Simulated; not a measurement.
# Timings for Ga32CP31: r²SCAN and HSE06

The system is a supercell of composition Ga32CP31 with a charge of +2 per cell. A run at the HSE06 level (64 atoms, 1×1×1 shifted k mesh) took 79 s, on one NVIDIA H100 GPU and 4 threads of an AMD EPYC 7R13 (Zen 3). Every run below took under five minutes.

Cell: 64 atoms, edges of 10.877 Å, angles of 90°, 20.11 Å³ per atom. Single points with forces, populations and analysis of states, computed with an electronic-structure code. Settings: a 1×1×1 shifted k mesh; spin-polarised; symmetry off. Each run used one NVIDIA H100 GPU and 4 threads of an AMD EPYC 7R13 (Zen 3).

| Method | Basis | Gap (eV) | Largest force (eV/Å) | Net moment (μB) | Wall time | Notes |
| --- | --- | --- | --- | --- | --- | --- |
| r²SCAN | PAW, 500 eV | 0.02 | 0.062 | 0.95 | 13 s | also fields on a grid |
| HSE06 | PAW, 420 eV | – | 0.108 | – | 79 s |  |

No ratio is drawn from the two times, since the runs differ in settings. At one k point in this cell, the results of HSE06 may be off.

The HSE06 run was launched with `dft run in.yaml --threads 4 --pin off --max-ram 42750MiB --runs-dir r --events-out ev --progress --plain --backend cuda --devices 0, --max-vram 37GiB`.

Times are wall-clock times, each measured once on a shared host, where other jobs can slow it. Other jobs may have used the GPU too. The program was a development build of December 2026, and later builds may differ in speed. With spin, its times can include a search for a lower state. Gaps lie between the cell's highest filled and lowest empty level on the k mesh. Results belong to these settings; their convergence is not shown here.
